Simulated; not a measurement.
# How long does PBE0 take for WH6F?

WH6F has 8 atoms, and is taken here as neutral and with spin multiplicity 2. A geometry optimisation at the PBE0/def2-SVP level (76 basis functions) took 23 s, on 2 threads of an Arm Neoverse V2.

Neighbour distances at the start: W–F 1.87 Å, W–H 1.69 to 1.84 Å. Geometry optimisation, computed with an electronic-structure code. Settings: def2-SVP (76 functions); unrestricted; core potential. PBE0 took 23 s on 2 threads of an Arm Neoverse V2. Result: energy −170.28268 hartree, dipole 0.93 D.

Neighbour distances at the start: W–F 1.88 Å, W–H 1.70 to 1.88 Å. Geometry optimisation, run with an electronic-structure code. Settings: def2-SVP (76 functions); unrestricted; core potential. B3LYP-D4 took 38 s on 2 threads of an Intel Xeon Platinum 8488C (Sapphire Rapids). Result: energy −170.43947 hartree, dipole 0.78 D.

The PBE0 run was launched with `dft run input.yaml --threads 2 --pin off --max-ram 3072MiB --backend cpu --events-out ev --progress --plain --runs-dir out`.

Times are wall-clock times, each measured once on a host shared with other jobs, which makes it rough. The program was a development build of December 2026, and later builds may differ in speed. Unless noted, its times include a search for a lower state from other starts. The results hold for the settings shown, and need not be converged.
